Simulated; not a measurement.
GaSi48C47H at 2 levels of theory: results, times and hardware

The system is a supercell of composition GaSi48C47H. A run at the HSE06 level (97 atoms, 1×1×1 shifted k mesh) took 23 s, on one NVIDIA GB300 GPU and 8 threads of an Arm Neoverse V2. Every run below took under a minute.

Cell: 97 atoms, edges of 9.234, 10.663 and 10.076 Å, angles of 90°, 10.23 Å³ per atom. Single points with forces, populations and analysis of states, computed with an electronic-structure code. Settings: a 1×1×1 shifted k mesh; no spin polarisation; symmetry off. Each one ran with one NVIDIA GB300 GPU and 8 threads of an Arm Neoverse V2.

Method  Basis        Gap (eV)  Largest force (eV/Å)  Wall time
r²SCAN  PAW, 500 eV  2.24      0.453                 5.1 s
HSE06   PAW, 420 eV  –         0.340                 23 s

No ratio is drawn from the two times, since the runs differ in settings. At one k point in this cell, the results of HSE06 may be off.

The HSE06 run was launched with:
    dft run in.yaml --threads 8 --pin off --max-ram 118750MiB --runs-dir r --events-out ev --progress --plain --backend cuda --devices 0,

Each time is the wall time of a single run on a host shared with other jobs, which makes it rough. Other jobs may have used the GPU too. The program was a development build of December 2026, and later builds may differ in speed. Gaps lie between the cell's highest filled and lowest empty level on the k mesh. The results hold for the settings shown, and need not be converged.
